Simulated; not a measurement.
Timings for Ti2O2Cl: PBEsol and r²SCAN

The system is a crystal of composition Ti2O2Cl. A run at the r²SCAN level (5 atoms, 6×6×6 k mesh) needed 34 s, on 1 thread of an Intel Xeon Platinum 8488C (Sapphire Rapids). Every run below took under five minutes.

Starting cell: 5 atoms, space group I4/mmm, edges of 7.001 Å, angles of 146.2°, 146.2° and 48.5°, 21.13 Å³ per atom. Relaxation of cell and atoms, run with an electronic-structure code. Further output: populations. Settings: plane waves to 420 eV with PAW; an 8×8×8 k mesh; spin-polarised. PBEsol took 4.6 min on 1 thread of an Arm Neoverse V2. Result: relaxed volume 12.19 Å³/atom, no gap.

Another cell: 5 atoms, space group I4/mmm, edges of 7.124 Å, angles of 146.7°, 146.7° and 47.9°, 21.76 Å³ per atom. Single point with forces, stress and populations, computed with an electronic-structure code. Settings: plane waves to 500 eV with PAW; a 6×6×6 k mesh; spin-polarised. r²SCAN took 34 s on 1 thread of an Intel Xeon Platinum 8488C (Sapphire Rapids). Result: no gap, pressure −23.1 GPa, largest force 4.999 eV/Å, net moment 3.00 μB.

The forces show that the atoms are well away from equilibrium.

The r²SCAN run was launched with:
    dft run input.yaml --threads 1 --pin off --max-ram 2560MiB --backend cpu --events-out ev --progress --plain --runs-dir out

Each time is the wall time of a single run on a host shared with other jobs, which makes it rough. The times of the program are those of a development build of December 2026. With spin, its times can include a search for a lower state. Some runs may not have reached the lowest state. The results hold for the settings shown, and need not be converged.
